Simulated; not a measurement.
# NaGa47N48 at 2 levels of theory: results, times and hardware

The system is a supercell of composition NaGa47N48. A run at the HSE06 level (96 atoms, 1×1×1 shifted k mesh) took 51 s, on one NVIDIA GB200 GPU and 8 threads of an Arm Neoverse V2. Every run below took under five minutes.

Cell: 96 atoms, edges of 9.548, 11.025 and 10.371 Å, angles of 90°, 11.37 Å³ per atom. Single points with forces, populations and analysis of states, run with an electronic-structure code. Settings: a 1×1×1 shifted k mesh; no spin polarisation; symmetry off. Hardware for each run: one NVIDIA GB200 GPU and 8 threads of an Arm Neoverse V2.

| Method | Basis | Gap (eV) | Largest force (eV/Å) | Wall time |
| --- | --- | --- | --- | --- |
| r²SCAN | PAW, 500 eV | 0.03 | 0.027 | 5.1 s |
| HSE06 | PAW, 420 eV | 0.24 | 0.249 | 51 s |

No ratio is drawn from the two times, since the runs differ in settings. At one k point in this cell, the results of HSE06 may be off.

Starting cell: 96 atoms, edges of 9.548, 11.025 and 10.371 Å, angles of 90°, 11.37 Å³ per atom. Its atoms' positions may differ from those above. Relaxation of the atoms, run with an electronic-structure code. Further output: populations and analysis of states. Settings: plane waves to 420 eV with PAW; a 1×1×1 shifted k mesh; spin-polarised; symmetry off. HSE06 took 3.0 min on one NVIDIA GB200 GPU and 8 threads of an Arm Neoverse V2. Result: gap 1.09 eV, net moment 2.00 μB.

At one k point in this cell, the results of HSE06 may be off.

The HSE06 (single point) run was launched with `dft run in.yaml --threads 8 --pin off --max-ram 118750MiB --runs-dir r --events-out ev --progress --plain --backend cuda --devices 0, --max-vram 170GiB`.

Times are wall-clock times, each measured once on a host shared with other jobs, which makes it rough. Other jobs may have used the GPU too. The times of the program are those of a development build of December 2026. With spin, its times can include a search for a lower state. Gaps lie between the cell's highest filled and lowest empty level on the k mesh. The results hold for the settings shown, and need not be converged.
